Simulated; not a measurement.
# What r²SCAN and CCSD(T) cost for C5H9FO2

C5H9FO2 (SMILES COC1(F)CCCO1) has 17 atoms, and is taken here as neutral and with spin multiplicity 1. A run at the CCSD(T)/def2-SVP level (157 basis functions) took 5.8 min, on 2 threads of an AMD EPYC (Zen 3). Every run below took under ten minutes.

Neighbour distances: C–F 1.40 Å, C–O 1.36 to 1.43 Å, C–C 1.52 to 1.53 Å, C–H 1.10 to 1.11 Å. Single points, computed with an electronic-structure code. Each one ran with 2 threads of an AMD EPYC (Zen 3).
- MP2 (def2-TZVPP, 374 functions; 8 frozen orbitals): 89 s; energy −445.48139 hartree, correlation energy −1.55737 hartree
- CCSD(T) (def2-SVP, 157 functions; 8 frozen orbitals): 5.8 min; energy −444.74290 hartree, correlation energy −1.33738 hartree

No cost ratio is given, since the runs differ in settings.

Another geometry was used too. Neighbour distances: C–F 1.41 Å, C–O 1.36 to 1.43 Å, C–C 1.52 to 1.53 Å, C–H 1.09 to 1.10 Å. Single point, run with an electronic-structure code. Settings: def2-SVP (157 functions); no search from other starts. r²SCAN-D4 took 9.7 s on 2 threads of an AMD EPYC (Zen 3). Result: energy −445.67090 hartree, HOMO–LUMO gap 8.13 eV.

The CCSD(T)/def2-SVP run was launched with `dft run input.yaml --threads 2 --pin off --max-ram 5220MiB --events-out events.jsonl --progress --plain --runs-dir runs`.

Times are wall-clock times, each measured once on a host shared with other jobs, which makes it rough. The times of the program are those of a development build of December 2026. Unless noted, its times include a search for a lower state from other starts. Results belong to these settings; their convergence is not shown here.
